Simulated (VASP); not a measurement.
# Timings for ZrB2: PBE and r²SCAN

The system is a crystal of composition ZrB2. A relaxation of cell and atoms at the r²SCAN level (3 atoms, 8×8×8 k mesh) finished in 34 min in VASP, with 1 MPI rank on an Intel Xeon.

Starting cell: 3 atoms, space group I4/mmm, edges of 4.125 Å, angles of 138.6°, 138.6° and 59.9°, 10.11 Å³ per atom. Relaxations of cell and atoms, computed with VASP 6.6.1. Settings: an 8×8×8 k mesh; no spin polarisation.
- PBE (plane waves to 600 eV with PAW (B, Zr_sv)): 22 min with 1 MPI rank on an Intel Xeon Platinum 8259CL (Cascade Lake); relaxed volume 12.64 Å³/atom, no gap
- r²SCAN (plane waves to 550 eV with PAW (B, Zr_sv)): 34 min with 1 MPI rank on an Intel Xeon; relaxed volume 12.76 Å³/atom, no gap

No ratio is drawn from the two times, since the runs differ in hardware and settings. The time of r²SCAN includes a first relaxation with PBE, which took 6.0 min.

Each step of the r²SCAN run was launched with `mpirun -np 1 vasp_std > vasp.out`.

Times are wall-clock times, each measured once on a host shared with other jobs, which makes it rough. Results belong to these settings; their convergence is not shown here.
